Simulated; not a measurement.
# The cost of calculations on Nb2O5

Nb2O5 has 7 atoms, and is taken here as neutral and with spin multiplicity 5, which need not be its ground state. A run at the CCSD(T)/def2-SVP level (132 basis functions) finished in 3.4 min, on 4 threads of an Arm Neoverse V2, building on an earlier run. Every run below took under five minutes.

Neighbour distances: Nb–Nb 2.89 Å, Nb–O 1.70 to 2.13 Å, O–O 1.30 Å. Single points, run with an electronic-structure code. Settings: unrestricted; no search from other starts. Each run used 4 threads of an Arm Neoverse V2.

| Method | Basis | Energy (hartree) | Correlation energy (hartree) | Wall time | Notes |
| --- | --- | --- | --- | --- | --- |
| PBE-D4 | def2-TZVP (235 functions) | −490.05423 | – | 4.8 s | core potential; started from an earlier run |
| r²SCAN-D4 | def2-TZVP (235 functions) | −490.25836 | – | 13 s | core potential; started from an earlier run |
| HF | STO-3G (79 functions) | −7801.53900 | – | 3.3 s |  |
| PBE0-D4 | def2-TZVP (235 functions) | −489.93323 | – | 9.0 s | core potential; started from an earlier run |
| ωB97M-V | def2-TZVP (235 functions) | −490.06888 | – | 71 s | core potential; started from an earlier run |
| B2PLYP | def2-TZVP (235 functions) | −489.91800 | – | 14 s | 5 frozen orbitals; core potential; started from an earlier run |
| MP2 | def2-TZVP (235 functions) | −489.20466 | −1.87876 | 8.0 s | 5 frozen orbitals; core potential; started from an earlier run |
| CCSD(T) | def2-SVP (132 functions) | −488.34312 | −1.52149 | 3.4 min | 5 frozen orbitals; core potential; started from an earlier run |

No ratio to PBE-D4/def2-TZVP is drawn for the higher levels, because of different settings or a start from an earlier run.

The CCSD(T)/def2-SVP run was launched with `dft run in.yaml --threads 4 --pin off --events-out ev --progress --plain --max-ram 4787MiB`.

Each time is the wall time of a single run on a shared host, where other jobs can slow it. The times of the program are those of a development build of December 2026. The results hold for the settings shown, and need not be converged.
